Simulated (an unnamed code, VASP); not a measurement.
Ga: results and run times by method

The system is a crystal of composition Ga. A relaxation of cell and atoms at the B3LYP level (2 atoms, 5×5×4 k mesh) took 3.1 min in the unnamed code, on one NVIDIA H100 GPU and 2 threads of an AMD EPYC 7R13 (Zen 3).

Starting cell: 2 atoms, space group Cmcm, edges of 4.316, 4.316 and 3.170 Å, angles of 90°, 90° and 140.7°, 18.68 Å³ per atom. Relaxations of cell and atoms, run with the unnamed code. Settings: no spin polarisation.

Method   Basis        k mesh    Relaxed volume (Å³/atom)  Gap (eV)  Wall time  Hardware                                            Notes
PBE      PAW, 420 eV  10×10×8   19.14                     none      36 s       2 threads, AMD EPYC (Zen 3)
r²SCAN   PAW, 500 eV  16×16×14  18.15                     none      7.3 min    1 thread, Arm Neoverse V1                           also fields on a grid
HF       PAW, 420 eV  5×5×4     20.72                     none      5.3 min    1 × NVIDIA H100 + 2 threads, AMD EPYC 7R13 (Zen 3)
B3LYP    PAW, 420 eV  5×5×4     20.38                     none      3.1 min    1 × NVIDIA H100 + 2 threads, AMD EPYC 7R13 (Zen 3)
HSE06    PAW, 420 eV  5×5×4     18.71                     none      83 s       1 × NVIDIA H100 + 2 threads, AMD EPYC 7R13 (Zen 3)
PBEsol0  PAW, 420 eV  5×5×4     17.92                     none      2.4 min    1 × NVIDIA H100 + 2 threads, AMD EPYC 7R13 (Zen 3)

No ratio to PBE is drawn for the higher levels, since the runs differ in hardware and settings.

The cell is the same as at the start above. Single points with forces and stress, run with VASP 6.6.1. Settings: plane waves to 520 eV with PAW (Ga_d); no spin polarisation.

Method  k mesh  Gap (eV)  Pressure (GPa)  Largest force (eV/Å)  Hardware                                               Notes
PBE     8×8×7   none      1.6             0.235                 1 MPI rank, Intel Xeon Platinum 8259CL (Cascade Lake)
r²SCAN  6×6×5   none      −1.2            0.227                 1 MPI rank, Intel Xeon 6975P-C (Granite Rapids)        also fields on a grid
HF      5×5×4   none      6.1             0.526                 1 MPI rank, Intel Xeon Platinum 8259CL (Cascade Lake)
HSE06   5×5×4   none      0.3             0.404                 1 MPI rank, Intel Xeon Platinum 8375C (Ice Lake)

Each step of the HSE06 (VASP) run was launched with:
    mpirun -np 1 vasp_std > vasp.out

Times are wall-clock times, each measured once on a shared host, where other jobs can slow it. Other jobs may have used the GPU too. The times of the unnamed code are those of a development build of December 2026. The 5×5×4 mesh is coarse, and a denser one would cost more. The results hold for the settings shown, and need not be converged.
